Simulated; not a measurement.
What r²SCAN and CCSD(T) cost for C5H5ClO

C5H5ClO (SMILES O=C1C=CC(Cl)C1) has 12 atoms, and is taken here as neutral and with spin multiplicity 1. A run at the CCSD(T)/def2-SVP level (127 basis functions) took 28 s, on 2 threads of an Intel Xeon at 2.7 GHz. Every run below took under a minute.

Neighbour distances: C–Cl 1.82 Å, C–O 1.21 Å, C–C 1.34 to 1.54 Å, C–H 1.09 to 1.10 Å. Single points, run with an electronic-structure code. Each one ran with 2 threads of an Intel Xeon at 2.7 GHz.

Method   Basis                       Energy (hartree)  Correlation energy (hartree)  HOMO–LUMO gap (eV)  Dipole (D)  Wall time  Notes
PBE0     def2-SVPD (190 functions)   −728.17157        –                             5.58                2.68        8.4 s      also forces
MP2      def2-TZVPP (298 functions)  −727.92256        −1.20907                      –                   –           14 s       11 frozen orbitals
CCSD(T)  def2-SVP (127 functions)    −727.30351        −1.05453                      –                   –           28 s       11 frozen orbitals

No ratio to PBE0/def2-SVPD is drawn for MP2/def2-TZVPP or CCSD(T)/def2-SVP, since the runs differ in settings.

Another geometry was used too. Neighbour distances: C–Cl 1.80 Å, C–O 1.20 Å, C–C 1.33 to 1.53 Å, C–H 1.07 to 1.09 Å. Single point, run with an electronic-structure code. Settings: def2-SVP (127 functions); no search from other starts. r²SCAN-D4 took 2.0 s on 2 threads of an Intel Xeon at 2.7 GHz. Result: energy −728.42377 hartree.

The CCSD(T)/def2-SVP run was launched with:
    dft run input.yaml --threads 2 --pin off --max-ram 4350MiB --events-out events.jsonl --progress --plain --runs-dir runs

Each time is the wall time of a single run on a host shared with other jobs, which makes it rough. The times of the program are those of a development build of December 2026. Unless noted, its times include a search for a lower state from other starts. The results hold for the settings shown, and need not be converged.
